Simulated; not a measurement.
CH3FNO at 2 levels of theory: results, times and hardware

CH3FNO (SMILES [F-].[H]N=CO) has 7 atoms, and is taken here with a charge of −1 and with spin multiplicity 1. A run at the r²SCAN-D4/def2-SVPD level (110 basis functions) needed 1.2 s, on 2 threads of an Arm Neoverse V2. Every run below took under ten seconds.

Neighbour distances include: C–O 1.37 Å, C–N 1.29 Å, O–H 0.97 Å, N–H 1.02 Å. No bond of normal length joins CH3NO and F, which come within 1.87 Å. Single points, run with an electronic-structure code. Each one ran with 2 threads of an Arm Neoverse V2.

Method     Basis                      Energy (hartree)  Wall time  Notes
r²SCAN-D4  def2-SVPD (110 functions)  −269.42252        1.2 s      no search from other starts
HF         STO-3G (23 functions)      −264.44689        0.06 s

No cost ratio is given, since the runs differ in settings.

The r²SCAN-D4/def2-SVPD run was launched with:
    dft run input.yaml --threads 2 --pin off --max-ram 4350MiB --events-out events.jsonl --progress --plain --runs-dir runs

Times are wall-clock times, each measured once on a shared host, where other jobs can slow it. The program was a development build of December 2026, and later builds may differ in speed. Unless noted, its times include a search for a lower state from other starts. The results hold for the settings shown, and need not be converged.
